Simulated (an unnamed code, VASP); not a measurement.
# Timings for KVF3: PBE and more

The system is a crystal of composition KVF3. A run at the PBE0 level (5 atoms, 4×4×4 k mesh) finished in VASP.

Starting cell: 5 atoms, space group Pm-3m, edges of 4.131 Å, angles of 90°, 14.10 Å³ per atom. Relaxations of cell and atoms, computed with the unnamed code. Further output: populations. Settings: spin-polarised.

| Method | Basis | k mesh | Relaxed volume (Å³/atom) | Gap (eV) | Net moment (μB) | Wall time | Hardware |
| --- | --- | --- | --- | --- | --- | --- | --- |
| PBE | PAW, 420 eV | 8×8×8 | 14.62 | 0.80 | 3.00 | 29 s | 1 thread, Intel Xeon 6975P-C (Granite Rapids) |
| PBEsol | PAW, 420 eV | 10×10×10 | 13.85 | 0.58 | 3.00 | 79 s | 1 thread, Arm Neoverse V2 |
| r²SCAN | PAW, 500 eV | 8×8×8 | 14.06 | 1.61 | 3.00 | 67 s | 1 thread, Arm Neoverse V2 |

No ratio to PBE is drawn for r²SCAN, since the runs differ in hardware and settings.

Another cell: 5 atoms, space group Pm-3m, edges of 4.145 Å, angles of 90°, 14.25 Å³ per atom. Single point with populations and fields on a grid, run with VASP 6.6.1. Settings: plane waves to 520 eV with PAW (F, K_sv, V_sv); a 4×4×4 k mesh; spin-polarised. Result: gap 3.81 eV, pressure 0.5 GPa, net moment 3.00 μB.

Each step of the PBE0 run was launched with `mpirun -np 1 vasp_std > vasp.out`.

Each time is the wall time of a single run on a shared host, where other jobs can slow it. The unnamed code was a development build of December 2026, and later builds may differ in speed. With spin, its times can include a search for a lower state. Gaps are read on the k mesh, which can miss the band edges. Some runs may not have reached the lowest state. The results hold for the settings shown, and need not be converged.
